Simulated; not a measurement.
# How long does CCSD(T) take for C4H5BSSe?

C4H5BSSe (SMILES Bc1c[se]c(S)c1) has 12 atoms, and is taken here as neutral and with spin multiplicity 1. A run at the CCSD(T)/def2-SVP level (145 basis functions) needed 1.7 min, on 2 threads of an Intel Xeon at 2.5 GHz (Skylake/Cascade Lake). Every run below took under five minutes.

Neighbour distances include: C–Se 1.86 to 1.90 Å, C–S 1.76 Å, C–C 1.37 to 1.45 Å, B–C 1.53 Å. Single points, run with an electronic-structure code. Hardware for each run: 2 threads of an Intel Xeon at 2.5 GHz (Skylake/Cascade Lake).

| Method | Basis | Energy (hartree) | Correlation energy (hartree) | Wall time | Notes |
| --- | --- | --- | --- | --- | --- |
| MP2 | def2-TZVPP (315 functions) | −2977.65371 | −1.18278 | 50 s | 19 frozen orbitals |
| CCSD(T) | def2-SVP (145 functions) | −2976.89432 | −1.05794 | 1.7 min | 19 frozen orbitals |

No ratio is drawn from the two times, since the runs differ in settings.

Another geometry was used too. Neighbour distances include: C–Se 1.85 to 1.88 Å, C–S 1.76 Å, C–C 1.36 to 1.43 Å, B–C 1.53 Å. Single point, run with an electronic-structure code. Settings: def2-SVP (145 functions); no search from other starts. r²SCAN-D4 took 6.9 s on 2 threads of an Intel Xeon at 2.5 GHz (Skylake/Cascade Lake). Result: energy −2979.30043 hartree, HOMO–LUMO gap 2.90 eV.

The CCSD(T)/def2-SVP run was launched with `dft run input.yaml --threads 2 --pin off --max-ram 5220MiB --events-out events.jsonl --progress --plain --runs-dir runs`.

Each time is the wall time of a single run on a shared host, where other jobs can slow it. The program was a development build of December 2026, and later builds may differ in speed. Unless noted, its times include a search for a lower state from other starts. Results belong to these settings; their convergence is not shown here.
